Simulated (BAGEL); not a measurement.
# Timings for C2H4BFSi: HF, B3LYP and more

C2H4BFSi (SMILES C#C[SiH2]BF) has 9 atoms, and is taken here as neutral and with spin multiplicity 1. A run at the B3LYP/6-31G* level (82 basis functions) needed 7.8 s in BAGEL, on 1 thread of an Arm Neoverse V2. Every run below took under ten seconds.

Neighbour distances include: Si–C 1.86 Å, B–Si 1.98 Å, B–F 1.32 Å, C–C 1.20 Å. Single points, computed with BAGEL 1.2.2. Settings: 6-31G* (82 functions); density fitting with qzvpp-jkfit. Each run used 1 thread of an Arm Neoverse V2.

| Method | Energy (hartree) | HOMO–LUMO gap (eV) | Dipole (D) | Wall time |
| --- | --- | --- | --- | --- |
| HF | −491.07381 | 12.48 | 0.59 | 1.4 s |
| B3LYP | −492.76202 | 5.53 | 0.34 | 7.8 s |
| PBE0 | −492.38192 | 5.97 | 0.34 | 7.2 s |

No ratio to HF is drawn for B3LYP or PBE0, because of a very short run.

The B3LYP run was launched with `BAGEL_NUM_THREADS=1 BAGEL job.json > job.out`.

Each time is the wall time of a single run on a host shared with other jobs, which makes it rough. Results belong to these settings; their convergence is not shown here.
